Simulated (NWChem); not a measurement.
# C2H5P: results and run times by method

C2H5P (SMILES C1CP1) has 8 atoms, and is taken here as neutral and with spin multiplicity 1. A run at the MP2/6-31+G* level (68 basis functions) needed 34 s in NWChem, on 1 thread of an Intel Xeon Platinum 8259CL (Cascade Lake). Every run below took under a minute.

Neighbour distances: C–P 1.85 Å, C–C 1.50 Å, P–H 1.40 Å, C–H 1.08 Å. Single points with forces, computed with NWChem 7.3.0. Hardware for each run: 1 thread of an Intel Xeon Platinum 8259CL (Cascade Lake).

| Method | Basis | Energy (hartree) | Correlation energy (hartree) | HOMO–LUMO gap (eV) | Dipole (D) | Wall time | Notes |
| --- | --- | --- | --- | --- | --- | --- | --- |
| HF | def2-SVP (71 functions) | −419.18312 | – | – | – | 11 s |  |
| PBE0 | def2-SVP (71 functions) | −420.14947 | – | 8.27 | 1.25 | 34 s |  |
| TPSSh | 6-311+G** (104 functions) | −420.59772 | – | – | 1.35 | 42 s |  |
| MP2 | 6-31+G* (68 functions) | −419.69568 | −0.36732 | – | – | 34 s | 7 frozen orbitals |

No ratio to HF/def2-SVP is drawn for PBE0/def2-SVP, TPSSh/6-311+G** or MP2/6-31+G*, since the runs differ in settings.

The MP2/6-31+G* run was launched with `python run.py`.

Times are wall-clock times, each measured once on a host shared with other jobs, which makes it rough. The results hold for the settings shown, and need not be converged.
